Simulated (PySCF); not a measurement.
# SiNH3Cl4: results and run times by method

SiNH3Cl4 has 9 atoms, and is taken here as neutral and with spin multiplicity 1. A run at the CCSD(T)/def2-SVP level (119 basis functions) finished in 2.1 min in PySCF, on 2 threads of an Intel Xeon Platinum 8375C (Ice Lake). Every run below took under five minutes.

Neighbour distances: Si–Cl 2.01 to 2.07 Å, Si–N 1.83 Å, N–H 1.02 to 1.11 Å. No bond of normal length joins SiNH3Cl3 and Cl, which come within 1.76 Å. The geometry comes from a search for a transition state. Single points, run with PySCF 2.14.0. Settings: density fitting. Hardware for each run: 2 threads of an Intel Xeon Platinum 8375C (Ice Lake).

| Method | Basis | Energy (hartree) | Correlation energy (hartree) | HOMO–LUMO gap (eV) | Dipole (D) | Wall time | Notes |
| --- | --- | --- | --- | --- | --- | --- | --- |
| PBE-D4 | def2-TZVPP (283 functions) | −2186.17285 | – | 4.14 | 5.23 | 45 s |  |
| SVWN5 | def2-TZVPP (283 functions) | −2179.61186 | – | 4.08 | 5.24 | 32 s |  |
| r²SCAN-D4 | def2-TZVPP (283 functions) | −2186.95841 | – | 4.83 | 5.42 | 59 s |  |
| B3LYP-D4 | def2-TZVPP (283 functions) | −2187.21969 | – | 5.86 | 5.44 | 24 s |  |
| PBE0-D4 | def2-TZVPP (283 functions) | −2186.34995 | – | 6.45 | 5.47 | 24 s |  |
| ωB97M-V | def2-TZVPP (283 functions) | −2187.00059 | – | 10.50 | 5.54 | 2.9 min |  |
| B2PLYP | def2-TZVPP (283 functions) | −2186.44085 | – | – | – | 37 s | 26 frozen orbitals |
| MP2 | def2-TZVPP (283 functions) | −2184.50074 | −1.11620 | – | – | 7.2 s | 26 frozen orbitals |
| CCSD(T) | def2-SVP (119 functions) | −2183.46551 | −0.89420 | – | – | 2.1 min | 26 frozen orbitals |

With matching settings and hardware, r²SCAN-D4/def2-TZVPP took about 1.3 times as long as PBE-D4/def2-TZVPP, ωB97M-V/def2-TZVPP about 3.9 times and B2PLYP/def2-TZVPP about 0.83 times. A ratio under one can come from fewer iterations or a quieter host. No ratio to PBE-D4/def2-TZVPP is drawn for the other higher levels, because of different settings or possibly different loads on the hosts.

The CCSD(T)/def2-SVP run was launched with `python input.py`.

Times are wall-clock times, each measured once on a host shared with other jobs, which makes it rough. The results hold for the settings shown, and need not be converged.
